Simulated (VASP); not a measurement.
# BaNbNO2: results and run times by method

The system is a crystal of composition BaNbNO2. A relaxation of cell and atoms at the r²SCAN-D4 level (5 atoms, 6×6×6 k mesh) took 23 min in VASP, with 1 MPI rank on an AMD EPYC (Zen 5).

Starting cell: 5 atoms, space group P4/mmm, edges of 4.169, 4.169 and 4.151 Å, angles of 90°, 14.43 Å³ per atom. Relaxations of cell and atoms, computed with VASP 6.6.1. Settings: a 6×6×6 k mesh; no spin polarisation.

| Method | Basis | Relaxed volume (Å³/atom) | Gap (eV) | Wall time | Hardware |
| --- | --- | --- | --- | --- | --- |
| LDA | PAW (Ba_sv, N, Nb_sv, O), 600 eV | 13.45 | none | 8.7 min | 1 MPI rank, Intel Xeon |
| PBEsol-D3(BJ) | PAW (Ba_sv, N, Nb_sv, O), 600 eV | 13.48 | 0.03 | 9.5 min | 1 MPI rank, Intel Xeon |
| r²SCAN-D4 | PAW (Ba_sv, N, Nb_sv, O), 660 eV | 13.89 | 0.20 | 23 min | 1 MPI rank, AMD EPYC (Zen 5) |

No ratio to LDA is drawn for r²SCAN-D4, since the runs differ in hardware and settings. The time of r²SCAN-D4 includes a first relaxation with PBE, which took 4.1 min.

Each step of the r²SCAN-D4 run was launched with `mpirun -np 1 vasp_std > vasp.out`.

Each time is the wall time of a single run on a shared host, where other jobs can slow it. Gaps are read on the k mesh, which can miss the band edges. The results hold for the settings shown, and need not be converged.
